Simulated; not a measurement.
# The cost of calculations on Ge3Sb2

Ge3Sb2 has 5 atoms, and is taken here with a charge of −1 and with spin multiplicity 2. A run at the RPA@PBE/def2-TZVPD level (274 basis functions) needed 31 s, on 4 threads of an Arm Neoverse V1, building on an earlier run.

Neighbour distances: Ge–Sb 2.65 to 2.79 Å, Ge–Ge 2.76 Å. Single points, run with an electronic-structure code. Settings: unrestricted; no search from other starts. Each one ran with 4 threads of an Arm Neoverse V1.

| Method | Basis | Energy (hartree) | Correlation energy (hartree) | Wall time | Notes |
| --- | --- | --- | --- | --- | --- |
| PBE-D4 | def2-TZVPD (274 functions) | −6710.81437 | – | 14 s | core potential; started from an earlier run; also forces |
| B97M-V | def2-TZVPD (274 functions) | −6710.52690 | – | 45 s | core potential; started from an earlier run |
| r²SCAN-D4 | def2-TZVPD (274 functions) | −6711.89676 | – | 30 s | core potential; started from an earlier run |
| HF | STO-3G (108 functions) | −18657.96588 | – | 6.0 s |  |
| BHLYP-D4 | def2-TZVPD (274 functions) | −6711.53683 | – | 30 s | core potential; started from an earlier run |
| PBE0-D4 | def2-TZVPD (274 functions) | −6710.97538 | – | 26 s | core potential; started from an earlier run |
| B2PLYP | def2-TZVPD (274 functions) | −6710.21384 | – | 38 s | 35 frozen orbitals; core potential; started from an earlier run |
| MP2 | def2-TZVPD (274 functions) | −6706.21133 | −1.45127 | 39 s | 35 frozen orbitals; core potential; started from an earlier run |
| RPA@PBE | def2-TZVPD (274 functions) | −6706.64488 | −1.98220 | 31 s | 35 frozen orbitals; core potential; started from an earlier run |

No ratio to PBE-D4/def2-TZVPD is drawn for the higher levels, since the runs differ in settings. The highest filled level lies above zero in at least one run, where the extra charge is then held only by the finite basis.

The RPA@PBE/def2-TZVPD run was launched with `dft run in.yaml --threads 4 --pin off --events-out ev --progress --plain --max-ram 4787MiB`.

Each time is the wall time of a single run on a host shared with other jobs, which makes it rough. The program was a development build of December 2026, and later builds may differ in speed. The results hold for the settings shown, and need not be converged.
